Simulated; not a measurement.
# C4O4Os: results and run times by method

C4O4Os has 9 atoms, and is taken here as neutral and with spin multiplicity 1. A run at the CCSD(T)/def2-SVP level (144 basis functions) needed 2.5 min, on 2 threads of an Arm Neoverse V2.

Neighbour distances: Os–O 2.23 Å, Os–C 1.84 to 1.92 Å, C–O 1.14 to 1.15 Å. Single points, run with an electronic-structure code. Settings: core potential. Each one ran with 2 threads of an Arm Neoverse V2.

| Method | Basis | Energy (hartree) | Correlation energy (hartree) | Wall time | Notes |
| --- | --- | --- | --- | --- | --- |
| MP2 | def2-TZVPP (304 functions) | −543.12747 | −2.11997 | 32 s | 8 frozen orbitals |
| CCSD(T) | def2-SVP (144 functions) | −542.10068 | −1.66723 | 2.5 min | 8 frozen orbitals |

No cost ratio is given, since the runs differ in settings.

The CCSD(T)/def2-SVP run was launched with `dft run input.yaml --threads 2 --pin off --max-ram 6090MiB --events-out events.jsonl --progress --plain --runs-dir runs`.

Times are wall-clock times, each measured once on a shared host, where other jobs can slow it. The program was a development build of December 2026, and later builds may differ in speed. Unless noted, its times include a search for a lower state from other starts. The results hold for the settings shown, and need not be converged.
